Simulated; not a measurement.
# Timings for Si2H5OBr: BLYP, CCSD(T) and more

Si2H5OBr (SMILES [SiH3]O[SiH2]Br) has 9 atoms, and is taken here as neutral and with spin multiplicity 1. A run at the CCSD(T)/def2-TZVPP level (233 basis functions) finished in 2.0 s, on one NVIDIA H100 GPU and 2 threads of an AMD EPYC 7R13 (Zen 3). Every run below took under a minute.

Neighbour distances: Si–Br 2.22 Å, Si–O 1.62 to 1.64 Å, Si–H 1.48 Å. Single points, computed with an electronic-structure code.

| Method | Basis | Energy (hartree) | Correlation energy (hartree) | HOMO–LUMO gap (eV) | Dipole (D) | Wall time | Hardware | Notes |
| --- | --- | --- | --- | --- | --- | --- | --- | --- |
| BLYP-D4 | def2-TZVPP (233 functions) | −3231.56814 | – | 6.09 | – | 2.6 s | 2 threads, AMD EPYC 7R13 (Zen 3) |  |
| revPBE-D4 | def2-TZVPP (233 functions) | −3231.19608 | – | 6.16 | – | 2.6 s | 2 threads, AMD EPYC 7R13 (Zen 3) |  |
| B97M-V | def2-TZVPP (233 functions) | −3230.92104 | – | 6.68 | – | 10 s | 2 threads, AMD EPYC 7R13 (Zen 3) |  |
| r²SCAN-D4 | def2-TZVPP (233 functions) | −3231.45103 | – | 6.81 | 1.04 | 5.5 s | 2 threads, AMD EPYC 7R13 (Zen 3) | also forces |
| BHLYP-D4 | def2-TZVPP (233 functions) | −3231.52900 | – | 10.28 | – | 4.7 s | 2 threads, AMD EPYC 7R13 (Zen 3) |  |
| HSE06-D4 | def2-TZVPP (233 functions) | −3230.91954 | – | 7.46 | – | 4.4 s | 2 threads, AMD EPYC 7R13 (Zen 3) |  |
| PBE0-D4 | def2-TZVPP (233 functions) | −3230.93247 | – | 8.23 | – | 4.5 s | 2 threads, AMD EPYC 7R13 (Zen 3) |  |
| PBE-QIDH | def2-TZVPP (233 functions) | −3230.44416 | – | – | – | 7.0 s | 2 threads, AMD EPYC 7R13 (Zen 3) | 20 frozen orbitals |
| MP2 | def2-QZVPP (436 functions) | −3229.44635 | −1.11180 | – | – | 2.6 s | 1 × NVIDIA H100 + 2 threads, AMD EPYC 7R13 (Zen 3) | 20 frozen orbitals |
| RPA@PBE | def2-TZVPP (233 functions) | −3229.44745 | −1.24791 | – | – | 6.0 s | 2 threads, AMD EPYC 7R13 (Zen 3) | 20 frozen orbitals |
| CCSD(T) | def2-TZVPP (233 functions) | −3229.08424 | −0.82203 | – | – | 2.0 s | 1 × NVIDIA H100 + 2 threads, AMD EPYC 7R13 (Zen 3) | 20 frozen orbitals |

At the same numerical settings on the same kind of machine, PBE0-D4/def2-TZVPP took about 1.7 times as long as BLYP-D4/def2-TZVPP, PBE-QIDH/def2-TZVPP about 2.7 times and RPA@PBE/def2-TZVPP about 2.4 times. No ratio to BLYP-D4/def2-TZVPP is drawn for r²SCAN-D4/def2-TZVPP, MP2/def2-QZVPP or CCSD(T)/def2-TZVPP, since the runs differ in hardware or settings.

The CCSD(T)/def2-TZVPP run was launched with `dft run in.yaml --threads 2 --pin off --events-out ev --progress --plain --max-ram 22528MiB --backend cuda --devices 0, --max-vram 18GiB`.

Times are wall-clock times, each measured once on a shared host, where other jobs can slow it. Other jobs may have used the GPU too. The times of the program are those of a development build of December 2026. Unless noted, its times include a search for a lower state from other starts. The results hold for the settings shown, and need not be converged.
